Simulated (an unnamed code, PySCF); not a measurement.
# What r²SCAN and CCSD(T) cost for CH11ClSi4

CH11ClSi4 (SMILES [SiH3]C[SiH](Cl)[SiH2][SiH3]) has 17 atoms, and is taken here as neutral and with spin multiplicity 1. A run at the CCSD(T)/def2-SVP level (159 basis functions) took 14 s in the unnamed code, on 4 threads of an Intel Xeon Platinum 8375C (Ice Lake).

Neighbour distances include: Si–Cl 2.10 Å, Si–Si 2.35 Å, Si–C 1.87 to 1.89 Å, Si–H 1.49 to 1.50 Å. Single points, computed with the unnamed code. Hardware for each run: 4 threads of an Intel Xeon Platinum 8375C (Ice Lake).

| Method | Basis | Energy (hartree) | Correlation energy (hartree) | Wall time | Notes |
| --- | --- | --- | --- | --- | --- |
| MP2 | def2-TZVPP (395 functions) | −1660.50362 | −0.87078 | 9.3 s | 26 frozen orbitals |
| CCSD(T) | def2-SVP (159 functions) | −1659.82371 | −0.80419 | 14 s | 26 frozen orbitals |

No cost ratio is given, since the runs differ in settings.

Another geometry was used too. Neighbour distances include: Si–Cl 2.05 Å, Si–Si 2.32 Å, Si–C 1.91 Å, Si–H 1.46 to 1.47 Å. NMR calculation with field gradients, computed with PySCF 2.14.0 (with in-house routines). Settings: pcSseg-1 (192 functions); density fitting; PBE0. Result: mean C shielding 188.4 ppm, mean H shielding 28.49 ppm, HOMO–LUMO gap 7.32 eV.

Another geometry was used too. Neighbour distances include: Si–Cl 2.05 Å, Si–Si 2.32 Å, Si–C 1.90 to 1.91 Å, Si–H 1.46 to 1.47 Å. Single point, run with the unnamed code. Settings: def2-SVP (159 functions); no search from other starts. r²SCAN-D4 took 1.6 s on 4 threads of an Intel Xeon Platinum 8375C (Ice Lake). Result: energy −1662.24186 hartree.

The CCSD(T)/def2-SVP run was launched with `dft run input.yaml --threads 4 --pin off --max-ram 7830MiB --events-out events.jsonl --progress --plain --runs-dir runs`.

Times are wall-clock times, each measured once on a host shared with other jobs, which makes it rough. The unnamed code was a development build of December 2026, and later builds may differ in speed. Unless noted, its times include a search for a lower state from other starts. Results belong to these settings; their convergence is not shown here.
